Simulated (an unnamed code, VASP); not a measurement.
# BaTl2Br4: PBEsol and r²SCAN

The system is a crystal of composition BaTl2Br4. A relaxation of cell and atoms at the r²SCAN+rVV10 level (7 atoms, 4×4×4 k mesh) needed 30 s in the unnamed code, on 4 threads of an Arm Neoverse V2.

Starting cell: 7 atoms, space group I4/mmm, edges of 6.837 Å, angles of 107.5°, 107.5° and 113.6°, 35.01 Å³ per atom. Relaxation of cell and atoms, computed with the unnamed code. Settings: plane waves to 500 eV with PAW; a 4×4×4 k mesh; no spin polarisation. r²SCAN+rVV10 took 30 s on 4 threads of an Arm Neoverse V2. Result: relaxed volume 35.46 Å³/atom, gap 2.01 eV.

The cell is the same as at the start above. Single point with forces and stress, run with VASP 6.6.1. Settings: plane waves to 500 eV with PAW (Ba_sv, Br, Tl_d); a 4×4×4 k mesh; no spin polarisation; PBEsol. Result: gap 1.53 eV, pressure 0.2 GPa, largest force 0.081 eV/Å.

The r²SCAN+rVV10 run was launched with `dft run input.yaml --threads 4 --pin off --max-ram 4608MiB --backend cpu --events-out ev --progress --plain --runs-dir out`.

Each time is the wall time of a single run on a host shared with other jobs, which makes it rough. The times of the unnamed code are those of a development build of December 2026. Gaps are read on the k mesh, which can miss the band edges. Results belong to these settings; their convergence is not shown here.
